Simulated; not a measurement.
# Timings for BSiH7O: HF and r²SCAN

BSiH7O has 10 atoms, and is taken here as neutral and with spin multiplicity 1. A run at the r²SCAN-D4/def2-SVP level (81 basis functions) took 1.2 s, on 2 threads of an Arm Neoverse V2. Every run below took under ten seconds.

Neighbour distances: B–Si 1.95 Å, Si–H 1.47 to 1.48 Å, O–H 0.96 Å, B–H 1.20 to 1.21 Å. No bond of normal length joins BSiH5 and H2O, which come within 2.28 Å. Single points, run with an electronic-structure code. Each run used 2 threads of an Arm Neoverse V2.
- r²SCAN-D4 (def2-SVP, 81 functions; no search from other starts): 1.2 s; energy −393.46291 hartree, HOMO–LUMO gap 4.69 eV
- HF (STO-3G, 26 functions): 0.08 s; energy −387.80679 hartree

No ratio is drawn from the two times, since the runs differ in settings.

The r²SCAN-D4/def2-SVP run was launched with `dft run input.yaml --threads 2 --pin off --max-ram 5220MiB --events-out events.jsonl --progress --plain --runs-dir runs`.

Times are wall-clock times, each measured once on a shared host, where other jobs can slow it. The times of the program are those of a development build of December 2026. Unless noted, its times include a search for a lower state from other starts. The results hold for the settings shown, and need not be converged.
